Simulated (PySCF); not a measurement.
# How long does PBE0 take for C17H22SeSi?

C17H22SeSi (SMILES CCCC[Se][Si](C)(c1ccccc1)c1ccccc1) has 41 atoms, and is taken here as neutral and with spin multiplicity 1. An NMR calculation at the PBE0/pcSseg-2 level (1026 basis functions) finished in 2.9 min in PySCF, on 4 threads of an Arm Neoverse V2. Every run below took under five minutes.

Neighbour distances include: Si–Se 2.29 Å, C–Se 1.98 Å, Si–C 1.88 Å, C–C 1.39 to 1.52 Å. NMR calculations, computed with PySCF 2.14.0 (with in-house routines). Settings: pcSseg-2 (1026 functions); density fitting. Each one ran with 4 threads of an Arm Neoverse V2.

| Method | Mean C shielding (ppm) | Mean H shielding (ppm) | HOMO–LUMO gap (eV) | Wall time |
| --- | --- | --- | --- | --- |
| KT3 | 82.7 | 27.42 | 3.50 | 71 s |
| PBE0 | 77.3 | 27.22 | 5.30 | 2.9 min |

No cost ratio is given, since the runs differ in settings.

Each time is the wall time of a single run on a host shared with other jobs, which makes it rough. The results hold for the settings shown, and need not be converged.
